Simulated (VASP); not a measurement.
# Ni2TeO2: results and run times by method

The system is a crystal of composition Ni2TeO2. A run at the r²SCAN level (5 atoms, 12×12×4 k mesh) finished in 39 min in VASP, with 1 MPI rank on an AMD EPYC (Zen 5).

Cell: 5 atoms, space group P3m1, edges of 3.087, 3.087 and 7.871 Å, angles of 90°, 90° and 120°, 12.99 Å³ per atom. Single points with forces, stress and populations, computed with VASP 6.6.1. Settings: a 12×12×4 k mesh; spin-polarised. Hardware for each run: 1 MPI rank on an AMD EPYC (Zen 5).

| Method | Basis | Gap (eV) | Pressure (GPa) | Largest force (eV/Å) | Wall time | Notes |
| --- | --- | --- | --- | --- | --- | --- |
| PBE | PAW (Ni, O, Te), 600 eV | none | −0.5 | 0.194 | 6.8 min |  |
| r²SCAN | PAW (Ni, O, Te), 660 eV | none | −4.9 | 0.437 | 39 min | also fields on a grid |

No cost ratio is given, since the runs differ in settings. The time of r²SCAN includes a first step with PBE, which took 9.8 min.

Each step of the r²SCAN run was launched with `mpirun -np 1 vasp_std > vasp.out`.

Each time is the wall time of a single run on a shared host, where other jobs can slow it. The results hold for the settings shown, and need not be converged.
